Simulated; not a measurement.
# What HF and r²SCAN cost for C5H5ClF2

C5H5ClF2 (SMILES FCC1C(=CCl)C1F) has 13 atoms, and is taken here as neutral and with spin multiplicity 1. A run at the r²SCAN-D4/def2-SVP level (141 basis functions) finished in 1.9 s, on 4 threads of an Arm Neoverse V2. Every run below took under ten seconds.

Neighbour distances: C–Cl 1.72 Å, C–F 1.36 to 1.37 Å, C–C 1.31 to 1.51 Å, C–H 1.08 to 1.10 Å. Single points, computed with an electronic-structure code. Hardware for each run: 4 threads of an Arm Neoverse V2.

| Method | Basis | Energy (hartree) | Wall time | Notes |
| --- | --- | --- | --- | --- |
| r²SCAN-D4 | def2-SVP (141 functions) | −852.66916 | 1.9 s | no search from other starts |
| HF | STO-3G (49 functions) | −840.48799 | 0.18 s |  |

No cost ratio is given, since the runs differ in settings.

The r²SCAN-D4/def2-SVP run was launched with `dft run input.yaml --threads 4 --pin off --max-ram 7830MiB --events-out events.jsonl --progress --plain --runs-dir runs`.

Each time is the wall time of a single run on a host shared with other jobs, which makes it rough. The program was a development build of December 2026, and later builds may differ in speed. Unless noted, its times include a search for a lower state from other starts. Results belong to these settings; their convergence is not shown here.
